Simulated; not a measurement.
# Si2H3O2F: results and run times by method

Si2H3O2F has 8 atoms, and is taken here as neutral and with spin multiplicity 1. A run at the MP2/def2-TZVPP level (219 basis functions) finished in 4.8 s, on 1 thread of an Intel Xeon 6975P-C (Granite Rapids). Every run below took under ten seconds.

Neighbour distances: Si–Si 2.40 Å, Si–F 1.61 Å, Si–O 1.68 to 1.70 Å, Si–H 1.47 to 1.48 Å. Single points, computed with an electronic-structure code. Each run used 1 thread of an Intel Xeon 6975P-C (Granite Rapids).
- PBE0 (def2-TZVPD, 233 functions; also forces): 8.7 s; energy −830.93941 hartree, HOMO–LUMO gap 8.63 eV, dipole 1.58 D
- MP2 (def2-TZVPP, 219 functions; 13 frozen orbitals): 4.8 s; energy −830.10113 hartree, correlation energy −0.94642 hartree
- CCSD(T) (def2-SVP, 93 functions; 13 frozen orbitals): 5.1 s; energy −829.37569 hartree, correlation energy −0.77596 hartree

No ratio to PBE0/def2-TZVPD is drawn for MP2/def2-TZVPP or CCSD(T)/def2-SVP, since the runs differ in settings.

Another geometry was used too. Neighbour distances: Si–Si 2.39 Å, Si–F 1.59 Å, Si–O 1.65 to 1.68 Å, Si–H 1.43 to 1.44 Å. Single point, computed with an electronic-structure code. Settings: def2-SVP (93 functions); no search from other starts. r²SCAN-D4 took 1.5 s on 1 thread of an Intel Xeon 6975P-C (Granite Rapids). Result: energy −830.72606 hartree, HOMO–LUMO gap 7.20 eV.

The MP2/def2-TZVPP run was launched with `dft run input.yaml --threads 1 --pin off --max-ram 2610MiB --events-out events.jsonl --progress --plain --runs-dir runs`.

Times are wall-clock times, each measured once on a host shared with other jobs, which makes it rough. The times of the program are those of a development build of December 2026. Unless noted, its times include a search for a lower state from other starts. Results belong to these settings; their convergence is not shown here.
